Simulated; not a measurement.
# HgF2 at 9 levels of theory: results, times and hardware

HgF2 has 3 atoms, and is taken here with a charge of −1 and with spin multiplicity 4, which need not be its ground state. A run at the CCSD(T)/def2-TZVPPD level (142 basis functions) finished in 73 s, on 4 threads of an Arm Neoverse V2, building on an earlier run. Every run below took under five minutes.

Neighbour distances: Hg–F 2.18 Å. Single points, run with an electronic-structure code. Settings: unrestricted; no search from other starts; core potential; started from an earlier run. Each one ran with 4 threads of an Arm Neoverse V2.

| Method | Basis | Energy (hartree) | Correlation energy (hartree) | Wall time | Notes |
| --- | --- | --- | --- | --- | --- |
| LDA | def2-TZVPD (126 functions) | −351.63264 | – | 0.80 s |  |
| PBE-D4 | def2-TZVPD (126 functions) | −352.98209 | – | 1.4 s |  |
| r²SCAN-D4 | def2-TZVPD (126 functions) | −353.11458 | – | 3.4 s |  |
| B3LYP-D4 | def2-TZVPD (126 functions) | −353.18015 | – | 1.9 s |  |
| CAM-B3LYP-D4 | def2-TZVPD (126 functions) | −353.02781 | – | 2.7 s |  |
| ωB97X-V | def2-TZVPD (126 functions) | −352.99492 | – | 13 s |  |
| MP2 | def2-TZVPD (126 functions) | −352.22623 | −0.89472 | 1.8 s | 2 frozen orbitals |
| RPA@PBE | def2-TZVPD (126 functions) | −352.61568 | −1.36414 | 2.6 s | 2 frozen orbitals |
| CCSD(T) | def2-TZVPPD (142 functions) | −352.43348 | −1.10112 | 73 s | 2 frozen orbitals |

No ratio to PBE-D4/def2-TZVPD is drawn for the higher levels, because of different settings or a start from an earlier run. The highest filled level lies above zero in at least one run, where the extra charge is then held only by the finite basis. The T1 diagnostic reaches 0.073, so coupled cluster is less dependable here than usual.

The CCSD(T)/def2-TZVPPD run was launched with `dft run in.yaml --threads 4 --pin off --events-out ev --progress --plain --max-ram 3916MiB`.

Times are wall-clock times, each measured once on a host shared with other jobs, which makes it rough. The program was a development build of December 2026, and later builds may differ in speed. The results hold for the settings shown, and need not be converged.
